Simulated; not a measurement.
# What PBE and CCSD(T) cost for Tl3Cl2

Tl3Cl2 has 5 atoms, and is taken here with a charge of +1 and with spin multiplicity 1. A run at the CCSD(T)/def2-SVP level (114 basis functions) needed 5.5 s, on 4 threads of an Intel Xeon 6975P-C (Granite Rapids), building on an earlier run.

Neighbour distances: Tl–Cl 2.94 Å. Single points, computed with an electronic-structure code. Settings: no search from other starts; core potential; started from an earlier run. Each one ran with 4 threads of an Intel Xeon 6975P-C (Granite Rapids).

| Method | Basis | Energy (hartree) | Correlation energy (hartree) | HOMO–LUMO gap (eV) | Wall time | Notes |
| --- | --- | --- | --- | --- | --- | --- |
| PBE-D4 | def2-TZVP (224 functions) | −1437.76150 | – | 3.93 | 1.7 s | also forces |
| r²SCAN-D4 | def2-TZVP (224 functions) | −1438.19437 | – | 4.45 | 2.8 s |  |
| PBE0-D4 | def2-TZVP (224 functions) | −1437.71464 | – | 5.86 | 3.0 s |  |
| ωB97M-V | def2-TZVP (224 functions) | −1437.72773 | – | 9.40 | 7.0 s |  |
| B2PLYP | def2-TZVP (224 functions) | −1437.08162 | – | – | 4.7 s | 22 frozen orbitals |
| MP2 | def2-TZVP (224 functions) | −1435.08419 | −1.46976 | – | 3.3 s | 22 frozen orbitals |
| RPA@PBE | def2-TZVP (224 functions) | −1435.49422 | −1.95844 | – | 4.5 s | 22 frozen orbitals |
| CCSD(T) | def2-SVP (114 functions) | −1433.82963 | −0.52242 | – | 5.5 s | 22 frozen orbitals |

No ratio to PBE-D4/def2-TZVP is drawn for the higher levels, since the runs differ in settings.

The CCSD(T)/def2-SVP run was launched with `dft run in.yaml --threads 4 --pin off --events-out ev --progress --plain --max-ram 8704MiB`.

Times are wall-clock times, each measured once on a host shared with other jobs, which makes it rough. The program was a development build of December 2026, and later builds may differ in speed. The results hold for the settings shown, and need not be converged.
